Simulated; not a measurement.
# How long does CCSD(T) take for AlSiH5O3?

AlSiH5O3 (SMILES O[SiH2][Al]([OH])[OH]) has 10 atoms, and is taken here as neutral and with spin multiplicity 1. A run at the CCSD(T)/def2-TZVPP level (247 basis functions) finished in 1.9 min, on 4 threads of an Arm Neoverse V2. Every run below took under five minutes.

Neighbour distances include: Al–Si 2.44 Å, Si–O 1.66 Å, Al–O 1.69 to 1.70 Å, Si–H 1.49 Å. Single points, computed with an electronic-structure code. Hardware for each run: 4 threads of an Arm Neoverse V2.

| Method | Basis | Energy (hartree) | Correlation energy (hartree) | HOMO–LUMO gap (eV) | Dipole (D) | Wall time | Notes |
| --- | --- | --- | --- | --- | --- | --- | --- |
| PBE-D4 | def2-TZVPP (247 functions) | −760.36161 | – | 5.07 | 3.57 | 1.8 s | also forces |
| r²SCAN-D4 | def2-TZVPP (247 functions) | −760.72467 | – | 5.50 | 3.74 | 3.7 s | also forces |
| B3LYP-D4 | def2-TZVPP (247 functions) | −760.94572 | – | 6.60 | 3.75 | 3.3 s | also forces |
| PBE0-D4 | def2-TZVPP (247 functions) | −760.41113 | – | 6.97 | – | 2.2 s |  |
| ωB97X-V | def2-TZVPP (247 functions) | −760.72113 | – | 11.19 | – | 6.0 s |  |
| B2PLYP | def2-TZVPP (247 functions) | −760.50893 | – | – | – | 4.4 s | 13 frozen orbitals |
| MP2 | def2-QZVPP (461 functions) | −759.66754 | −0.99776 | – | – | 16 s | 13 frozen orbitals |
| CCSD(T) | def2-TZVPP (247 functions) | −759.62430 | −0.98227 | – | – | 1.9 min | 13 frozen orbitals |

At the same numerical settings on the same kind of machine, r²SCAN-D4/def2-TZVPP took about 2.1 times as long as PBE-D4/def2-TZVPP, and B3LYP-D4/def2-TZVPP about 1.9 times. No ratio to PBE-D4/def2-TZVPP is drawn for the other higher levels, since the runs differ in settings.

The CCSD(T)/def2-TZVPP run was launched with `dft run in.yaml --threads 4 --pin off --events-out ev --progress --plain --max-ram 10444MiB`.

Times are wall-clock times, each measured once on a host shared with other jobs, which makes it rough. The times of the program are those of a development build of December 2026. Unless noted, its times include a search for a lower state from other starts. Results belong to these settings; their convergence is not shown here.
